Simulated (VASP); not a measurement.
# CeSn3: results and run times by method

The system is a crystal of composition CeSn3. A run at the r²SCAN level (4 atoms, 6×6×6 k mesh) needed 22 min in VASP, with 1 MPI rank on an AMD EPYC (Zen 5).

Cell: 4 atoms, space group Pm-3m, edges of 4.711 Å, angles of 90°, 26.14 Å³ per atom. Single points with populations, computed with VASP 6.6.1. Settings: spin-polarised.

| Method | Basis | k mesh | Gap (eV) | Pressure (GPa) | Net moment (μB) | Wall time | Hardware | Notes |
| --- | --- | --- | --- | --- | --- | --- | --- | --- |
| PBE+U | PAW (Ce, Sn_d), 500 eV | 9×9×9 | none | 0.4 | 0.00 | 8.4 min | 1 MPI rank, Intel Xeon Platinum 8375C (Ice Lake) | U = 5 eV on Ce |
| r²SCAN | PAW (Ce, Sn_d), 800 eV | 6×6×6 | none | 0.5 | 0.96 | 22 min | 1 MPI rank, AMD EPYC (Zen 5) |  |

No cost ratio is given, since the runs differ in hardware and settings. The time of r²SCAN includes a first step with PBE, which took 4.5 min.

Each step of the r²SCAN run was launched with `mpirun -np 1 vasp_std > vasp.out`.

Each time is the wall time of a single run on a shared host, where other jobs can slow it. Some runs may not have reached the lowest state. The results hold for the settings shown, and need not be converged.
